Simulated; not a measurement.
# The cost of calculations on C6H18InP

C6H18InP has 26 atoms, and is taken here as neutral and with spin multiplicity 3, which need not be its ground state. A run at the PBE0-D4/def2-TZVP level (381 basis functions) took 6.6 min, on 4 threads of an Arm Neoverse V2. Every run below took under ten minutes.

Neighbour distances include: In–P 2.90 Å, In–C 2.20 Å, C–C 1.53 Å, P–H 1.42 Å. Single points, computed with an electronic-structure code. Settings: def2-TZVP (381 functions); unrestricted; no search from other starts; core potential. Each one ran with 4 threads of an Arm Neoverse V2.
- PBE-D4 (started from an earlier run): 44 s; energy −770.36778 hartree
- r²SCAN-D4 (started from an earlier run): 2.0 min; energy −770.75001 hartree
- PBE0-D4: 6.6 min; energy −770.43291 hartree

No ratio to PBE-D4 is drawn for r²SCAN-D4 or PBE0-D4, because of different settings or a start from an earlier run.

The PBE0-D4 run was launched with `dft run in.yaml --threads 4 --pin off --events-out ev --progress --plain --max-ram 6963MiB`.

Times are wall-clock times, each measured once on a host shared with other jobs, which makes it rough. The program was a development build of December 2026, and later builds may differ in speed. The results hold for the settings shown, and need not be converged.
